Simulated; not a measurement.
# The cost of calculations on C2H6NSi

C2H6NSi has 10 atoms, and is taken here as neutral and with spin multiplicity 2. A run at the CCSD(T)/def2-TZVPP level (219 basis functions) finished in 55 s, on 8 threads of an Intel Xeon Platinum 8488C (Sapphire Rapids). Every run below took under a minute.

Neighbour distances: C–N 1.16 Å, C–C 1.41 Å, Si–H 1.48 to 1.65 Å, C–H 1.08 to 1.09 Å. No bond of normal length joins SiH4 and C2H2N, which come within 1.51 Å. The geometry comes from a search for a transition state. Single points, computed with an electronic-structure code. Settings: unrestricted. Each run used 8 threads of an Intel Xeon Platinum 8488C (Sapphire Rapids).

| Method | Basis | Energy (hartree) | Correlation energy (hartree) | Wall time | Notes |
| --- | --- | --- | --- | --- | --- |
| BLYP-D4 | def2-TZVPP (219 functions) | −423.98196 | – | 0.95 s |  |
| PBE-D4 | def2-TZVPP (219 functions) | −423.69843 | – | 0.95 s |  |
| B97M-V | def2-TZVPP (219 functions) | −423.93494 | – | 2.8 s |  |
| r²SCAN-D4 | def2-TZVPP (219 functions) | −423.91159 | – | 1.6 s |  |
| HF | STO-3G (30 functions) | −417.51231 | – | 0.10 s |  |
| B3LYP-D4 | def2-TZVPP (219 functions) | −424.05795 | – | 1.3 s |  |
| PBE0-D4 | def2-TZVPP (219 functions) | −423.73100 | – | 1.4 s |  |
| ωB97M-V | def2-TZVPP (219 functions) | −423.92142 | – | 3.2 s |  |
| PBE-QIDH | def2-TZVPP (219 functions) | −423.61327 | – | 2.1 s | 8 frozen orbitals |
| MP2 | def2-QZVPP (421 functions) | −423.25744 | −0.67044 | 8.0 s | 8 frozen orbitals |
| RPA@PBE | def2-TZVPP (219 functions) | −423.62243 | −1.10614 | 2.7 s | 8 frozen orbitals |
| CCSD(T) | def2-TZVPP (219 functions) | −423.28252 | −0.71016 | 55 s | 8 frozen orbitals |

No ratio to PBE-D4/def2-TZVPP is drawn for the higher levels, because of different settings or searches for a lower state. ⟨S²⟩ of the unrestricted determinant reaches 1.00, against 0.75 for a pure spin state.

The CCSD(T)/def2-TZVPP run was launched with `dft run in.yaml --threads 8 --pin off --events-out ev --progress --plain --max-ram 19148MiB`.

Each time is the wall time of a single run on a host shared with other jobs, which makes it rough. The times of the program are those of a development build of December 2026. Unless noted, its times include a search for a lower state from other starts. The results hold for the settings shown, and need not be converged.
